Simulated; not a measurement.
# Timings for C2H6F2MoN2: PBE, CCSD(T) and more

C2H6F2MoN2 has 13 atoms, and is taken here with a charge of +1 and with spin multiplicity 2. A run at the CCSD(T)/def2-TZVPP level (326 basis functions) took 2.7 min, on one NVIDIA H100 GPU and 2 threads of an AMD EPYC 7R13 (Zen 3). Every run below took under five minutes.

Neighbour distances: Mo–F 1.87 Å, Mo–N 1.72 Å, C–N 1.42 Å, C–H 1.09 Å. Single points, run with an electronic-structure code. Settings: unrestricted; core potential. Each run used one NVIDIA H100 GPU and 2 threads of an AMD EPYC 7R13 (Zen 3).

| Method | Basis | Energy (hartree) | Correlation energy (hartree) | Wall time | Notes |
| --- | --- | --- | --- | --- | --- |
| PBE-D4 | def2-TZVPP (326 functions) | −456.84701 | – | 20 s |  |
| r²SCAN-D4 | def2-TZVPP (326 functions) | −457.07003 | – | 23 s |  |
| B3LYP-D4 | def2-TZVPP (326 functions) | −457.24235 | – | 17 s |  |
| PBE0-D4 | def2-TZVPP (326 functions) | −456.77365 | – | 15 s |  |
| ωB97M-V | def2-TZVPP (326 functions) | −456.94981 | – | 19 s |  |
| B2PLYP | def2-TZVPP (326 functions) | −456.84859 | – | 20 s | 6 frozen orbitals |
| MP2 | def2-QZVPP (603 functions) | −456.37296 | −1.87337 | 51 s | 6 frozen orbitals |
| CCSD(T) | def2-TZVPP (326 functions) | −456.32810 | −1.85225 | 2.7 min | 6 frozen orbitals |

No ratio to PBE-D4/def2-TZVPP is drawn for the higher levels, because of different settings or searches for a lower state. ⟨S²⟩ of the unrestricted determinant reaches 1.58, against 0.75 for a pure spin state. The T1 diagnostic reaches 0.046, so coupled cluster is less dependable here than usual.

The CCSD(T)/def2-TZVPP run was launched with `dft run in.yaml --threads 2 --pin off --events-out ev --progress --plain --max-ram 32768MiB --backend cuda --devices 0, --max-vram 18GiB`.

Times are wall-clock times, each measured once on a host shared with other jobs, which makes it rough. Other jobs may have used the GPU too. The times of the program are those of a development build of December 2026. Unless noted, its times include a search for a lower state from other starts. Results belong to these settings; their convergence is not shown here.
